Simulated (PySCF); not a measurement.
# Timings for C4H3ClF3N: LC-ωPBE and PBE0

C4H3ClF3N (SMILES C=NC(Cl)=CC(F)(F)F) has 12 atoms, and is taken here as neutral and with spin multiplicity 1. An NMR calculation at the PBE0/pcSseg-1 level (175 basis functions) took 24 s in PySCF, on 1 thread of an Intel Xeon Platinum 8488C (Sapphire Rapids).

Neighbour distances include: C–Cl 1.75 Å, C–F 1.34 Å, C–N 1.26 to 1.36 Å, C–C 1.34 to 1.49 Å. NMR calculations, computed with PySCF 2.14.0 (with in-house routines). Settings: pcSseg-1 (175 functions); density fitting. Each one ran with 1 thread of an Intel Xeon Platinum 8488C (Sapphire Rapids).
- LC-ωPBE (continuum solvent, chloroform): 18 s; mean C shielding 40.0 ppm, mean H shielding 24.11 ppm, HOMO–LUMO gap 10.48 eV
- PBE0 (also field gradients): 24 s; mean C shielding 41.3 ppm, mean H shielding 24.33 ppm, HOMO–LUMO gap 5.59 eV

No cost ratio is given, since the runs differ in settings.

Each time is the wall time of a single run on a shared host, where other jobs can slow it. The results hold for the settings shown, and need not be converged.
